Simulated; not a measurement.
# Cu4Se2: results and run times by method

Cu4Se2 has 6 atoms, and is taken here as neutral and with spin multiplicity 1. A run at the MP2/def2-TZVP level (276 basis functions) finished in 7.0 s, on 4 threads of an AMD EPYC 9R45 (Zen 5), building on an earlier run. Every run below took under ten seconds.

Neighbour distances: Cu–Se 2.29 to 2.45 Å, Cu–Cu 2.41 to 2.53 Å. Single points, computed with an electronic-structure code. Settings: def2-TZVP (276 functions); no search from other starts; started from an earlier run. Each one ran with 4 threads of an AMD EPYC 9R45 (Zen 5).
- PBE-D4 (also forces): 2.9 s; energy −11363.76683 hartree, HOMO–LUMO gap 1.25 eV, dipole 0.19 D
- r²SCAN-D4: 4.8 s; energy −11365.36577 hartree, HOMO–LUMO gap 1.52 eV
- PBE0-D4: 6.5 s; energy −11363.88574 hartree, HOMO–LUMO gap 3.12 eV
- r²SCAN0-D4: 8.5 s; energy −11365.12421 hartree, HOMO–LUMO gap 3.32 eV
- r²SCANh-D4: 8.0 s; energy −11365.26576 hartree, HOMO–LUMO gap 2.26 eV
- MP2 (54 frozen orbitals): 7.0 s; energy −11357.88378 hartree, correlation energy −2.30107 hartree

No ratio to PBE-D4 is drawn for the higher levels, since the runs differ in settings.

The MP2 run was launched with `dft run in.yaml --threads 4 --pin off --events-out ev --progress --plain --max-ram 4787MiB`.

Each time is the wall time of a single run on a host shared with other jobs, which makes it rough. The program was a development build of December 2026, and later builds may differ in speed. Results belong to these settings; their convergence is not shown here.
